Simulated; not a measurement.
# Timings for C20H27IO: PBE, RPA@PBE and more

C20H27IO has 49 atoms, and is taken here as neutral and with spin multiplicity 1. A run at the RPA@PBE/def2-SVP level (455 basis functions) needed 17 s, on one NVIDIA H100 GPU and 2 threads of an AMD EPYC 7R13 (Zen 3), building on an earlier run. Every run below took under a minute.

Neighbour distances include: O–I 2.14 Å, C–I 2.25 Å, C–C 1.40 to 1.55 Å, O–H 0.98 Å. Single points, computed with an electronic-structure code. Settings: no search from other starts; core potential. Each run used one NVIDIA H100 GPU and 2 threads of an AMD EPYC 7R13 (Zen 3).

| Method | Basis | Energy (hartree) | Correlation energy (hartree) | HOMO–LUMO gap (eV) | Dipole (D) | Wall time | Notes |
| --- | --- | --- | --- | --- | --- | --- | --- |
| PBE-D4 | def2-TZVP (863 functions) | −1150.43107 | – | 2.39 | 1.39 | 13 s | density fitting; started from an earlier run; also forces |
| r²SCAN-D4 | def2-TZVP (863 functions) | −1151.13757 | – | 2.63 | – | 11 s | density fitting; started from an earlier run |
| HF | def2-TZVP (863 functions) | −1144.69954 | – | 9.60 | – | 13 s | density fitting; started from an earlier run |
| BHLYP-D4 | def2-TZVP (863 functions) | −1150.95364 | – | 5.93 | – | 6.5 s | density fitting; started from an earlier run |
| PBE0-D4 | def2-TZVP (863 functions) | −1150.53161 | – | 4.15 | 1.48 | 16 s | density fitting; started from an earlier run; also forces |
| ωB97X-V | def2-TZVP (863 functions) | −1151.24698 | – | 8.25 | – | 16 s | density fitting; started from an earlier run |
| MP2 | def2-mTZVPP (575 functions) | −1147.85886 | −3.29727 | – | – | 16 s | 25 frozen orbitals; density fitting; also forces |
| RPA@PBE | def2-SVP (455 functions) | −1148.52099 | −4.91494 | – | – | 17 s | 25 frozen orbitals; started from an earlier run |

No ratio to PBE-D4/def2-TZVP is drawn for the higher levels, because of different settings or a start from an earlier run.

The RPA@PBE/def2-SVP run was launched with `dft run in.yaml --threads 2 --pin off --events-out ev --progress --plain --max-ram 32768MiB --backend cuda --devices 0, --max-vram 18GiB`.

Each time is the wall time of a single run on a host shared with other jobs, which makes it rough. Other jobs may have used the GPU too. The program was a development build of December 2026, and later builds may differ in speed. The results hold for the settings shown, and need not be converged.
